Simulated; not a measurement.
# How long does PBE0 take for Si4N?

Si4N has 5 atoms, and is taken here with a charge of −1 and with spin multiplicity 3, which need not be its ground state. A run at the PBE0-D4/def2-TZVPD level (209 basis functions) finished in 21 s, on 4 threads of an Arm Neoverse V1. Every run below took under a minute.

Neighbour distances: Si–Si 2.34 to 2.43 Å, Si–N 1.71 to 2.03 Å. Single points, run with an electronic-structure code. Settings: def2-TZVPD (209 functions); unrestricted; no search from other starts. Each run used 4 threads of an Arm Neoverse V1.
- PBE-D4 (started from an earlier run): 7.0 s; energy −1212.13180 hartree
- r²SCAN-D4 (started from an earlier run): 31 s; energy −1212.61811 hartree
- PBE0-D4: 21 s; energy −1212.21114 hartree

No ratio to PBE-D4 is drawn for r²SCAN-D4 or PBE0-D4, because of different settings or a start from an earlier run. The highest filled level lies above zero in at least one run, where the extra charge is then held only by the finite basis.

The PBE0-D4 run was launched with `dft run in.yaml --threads 4 --pin off --events-out ev --progress --plain --max-ram 4787MiB`.

Each time is the wall time of a single run on a shared host, where other jobs can slow it. The times of the program are those of a development build of December 2026. The results hold for the settings shown, and need not be converged.
